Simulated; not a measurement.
# The cost of calculations on CH4BF

CH4BF has 7 atoms, and is taken here as neutral and with spin multiplicity 1. A run at the CCSD(T)/def2-TZVPP level (149 basis functions) took 21 s, on 2 threads of an Intel Xeon Platinum 8259CL (Cascade Lake).

Neighbour distances: B–F 1.33 Å, C–H 1.11 Å, B–H 1.19 Å. No bond of normal length joins BH2F and CH2, which come within 2.12 Å. Single points, computed with an electronic-structure code. Settings: def2-TZVPP (149 functions). Hardware for each run: 2 threads of an Intel Xeon Platinum 8259CL (Cascade Lake).

| Method | Energy (hartree) | Correlation energy (hartree) | HOMO–LUMO gap (eV) | Wall time | Notes |
| --- | --- | --- | --- | --- | --- |
| PBE-D4 | −164.92245 | – | – | 1.4 s |  |
| r²SCAN-D4 | −165.03573 | – | – | 2.8 s |  |
| B3LYP-D4 | −165.14827 | – | – | 1.8 s |  |
| PBE0-D4 | −164.93706 | – | 4.47 | 2.1 s |  |
| ωB97M-V | −165.06415 | – | – | 6.5 s |  |
| CCSD(T) | −164.82534 | −0.55451 | – | 21 s | 3 frozen orbitals |

With matching settings and hardware, r²SCAN-D4 took about 2.1 times as long as PBE-D4, ωB97M-V about 4.8 times and CCSD(T) about 15 times.

The CCSD(T) run was launched with `dft run in.yaml --threads 2 --pin off --events-out ev --progress --plain --max-ram 4352MiB`.

Each time is the wall time of a single run on a shared host, where other jobs can slow it. The times of the program are those of a development build of December 2026. Unless noted, its times include a search for a lower state from other starts. Results belong to these settings; their convergence is not shown here.
